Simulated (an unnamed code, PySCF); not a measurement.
# C4H7ClSSi at 3 levels of theory: results, times and hardware

C4H7ClSSi (SMILES Cl[SiH2]SCC1C=C1) has 14 atoms, and is taken here as neutral and with spin multiplicity 1.

Neighbour distances include: Si–Cl 2.02 Å, Si–S 2.14 Å, C–S 1.84 Å, C–C 1.30 to 1.51 Å. Single points, run with the unnamed code. Each one ran with 4 threads of an Arm Neoverse V2.

| Method | Basis | Energy (hartree) | Wall time | Notes |
| --- | --- | --- | --- | --- |
| r²SCAN-D4 | def2-SVP (145 functions) | −1303.84680 | 2.5 s | no search from other starts |
| HF | STO-3G (54 functions) | −1287.01271 | 0.22 s |  |

No cost ratio is given, since the runs differ in settings.

Another geometry was used too. Neighbour distances include: Si–Cl 2.02 Å, Si–S 2.14 Å, C–S 1.84 Å, C–C 1.30 to 1.50 Å. NMR calculation, computed with PySCF 2.14.0 (with in-house routines). Settings: pcSseg-1 (175 functions); density fitting; PBE0. Result: mean C shielding 108.5 ppm, mean H shielding 26.89 ppm, HOMO–LUMO gap 6.61 eV.

The r²SCAN-D4/def2-SVP run was launched with `dft run input.yaml --threads 4 --pin off --max-ram 7830MiB --events-out events.jsonl --progress --plain --runs-dir runs`.

Times are wall-clock times, each measured once on a shared host, where other jobs can slow it. The times of the unnamed code are those of a development build of December 2026. Unless noted, its times include a search for a lower state from other starts. The results hold for the settings shown, and need not be converged.
